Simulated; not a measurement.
# Timings for MgSiHO: PBE, CCSD(T) and more

MgSiHO has 4 atoms, and is taken here as neutral and with spin multiplicity 2. A run at the CCSD(T)/def2-TZVPP level (119 basis functions) needed 14 s, on 2 threads of an Intel Xeon Platinum 8488C (Sapphire Rapids). Every run below took under five minutes.

Neighbour distances: Si–O 1.61 Å, Mg–O 1.81 Å, Mg–H 1.69 Å. Single points, computed with an electronic-structure code. Settings: def2-TZVPP (119 functions); unrestricted. Each run used 2 threads of an Intel Xeon Platinum 8488C (Sapphire Rapids).

| Method | Energy (hartree) | Correlation energy (hartree) | Wall time | Notes |
| --- | --- | --- | --- | --- |
| PBE-D4 | −565.08857 | – | 12 s |  |
| r²SCAN-D4 | −565.34722 | – | 29 s |  |
| B3LYP-D4 | −565.48912 | – | 28 s |  |
| PBE0-D4 | −565.12932 | – | 8.0 s |  |
| ωB97M-V | −565.39046 | – | 2.5 min |  |
| CCSD(T) | −564.60579 | −0.55545 | 14 s | 7 frozen orbitals |

No ratio to PBE-D4 is drawn for the higher levels, because of different settings or searches for a lower state.

The CCSD(T) run was launched with `dft run in.yaml --threads 2 --pin off --events-out ev --progress --plain --max-ram 4352MiB`.

Each time is the wall time of a single run on a host shared with other jobs, which makes it rough. The program was a development build of December 2026, and later builds may differ in speed. Unless noted, its times include a search for a lower state from other starts. Results belong to these settings; their convergence is not shown here.
